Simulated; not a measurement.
# How long does CCSD(T) take for C2H2O3?

C2H2O3 (SMILES O=C=C(O)O) has 7 atoms, and is taken here as neutral and with spin multiplicity 1. A run at the CCSD(T)/def2-TZVPP level (183 basis functions) finished in 85 s, on 2 threads of an Intel Xeon Platinum 8259CL (Cascade Lake). Every run below took under five minutes.

Neighbour distances: C–O 1.16 to 1.36 Å, C–C 1.32 Å, O–H 0.97 Å. Single points, run with an electronic-structure code. Each run used 2 threads of an Intel Xeon Platinum 8259CL (Cascade Lake).

| Method | Basis | Energy (hartree) | Correlation energy (hartree) | HOMO–LUMO gap (eV) | Dipole (D) | Wall time | Notes |
| --- | --- | --- | --- | --- | --- | --- | --- |
| LDA | def2-TZVPP (183 functions) | −300.85997 | – | 2.36 | – | 1.7 s |  |
| BLYP-D4 | def2-TZVPP (183 functions) | −303.11270 | – | 2.52 | – | 2.8 s |  |
| B97M-V | def2-TZVPP (183 functions) | −303.07943 | – | 3.18 | – | 8.5 s |  |
| r²SCAN-D4 | def2-TZVPP (183 functions) | −302.99707 | – | 2.91 | 1.98 | 5.5 s | also forces |
| HSE06-D4 | def2-TZVPP (183 functions) | −302.80947 | – | 4.12 | – | 4.1 s |  |
| PBE0-D4 | def2-TZVPP (183 functions) | −302.82325 | – | 4.92 | – | 3.5 s |  |
| r²SCANh-D4 | def2-TZVPP (183 functions) | −302.97573 | – | 3.82 | – | 6.0 s |  |
| B2PLYP | def2-TZVPP (183 functions) | −302.94150 | – | – | – | 9.0 s | 5 frozen orbitals |
| MP2 | def2-QZVPP (345 functions) | −302.63661 | −1.07855 | – | – | 22 s | 5 frozen orbitals |
| RPA@PBE | def2-TZVPP (183 functions) | −303.00471 | −1.52271 | – | – | 6.5 s | 5 frozen orbitals |
| CCSD(T) | def2-TZVPP (183 functions) | −302.59617 | −1.05157 | – | – | 85 s | 5 frozen orbitals |

On like hardware and at like settings, B2PLYP/def2-TZVPP took about 5.3 times as long as LDA/def2-TZVPP, RPA@PBE/def2-TZVPP about 3.8 times and CCSD(T)/def2-TZVPP about 50 times. No ratio to LDA/def2-TZVPP is drawn for r²SCAN-D4/def2-TZVPP or MP2/def2-QZVPP, since the runs differ in settings.

The CCSD(T)/def2-TZVPP run was launched with `dft run in.yaml --threads 2 --pin off --events-out ev --progress --plain --max-ram 4352MiB`.

Times are wall-clock times, each measured once on a shared host, where other jobs can slow it. The program was a development build of December 2026, and later builds may differ in speed. Unless noted, its times include a search for a lower state from other starts. Results belong to these settings; their convergence is not shown here.
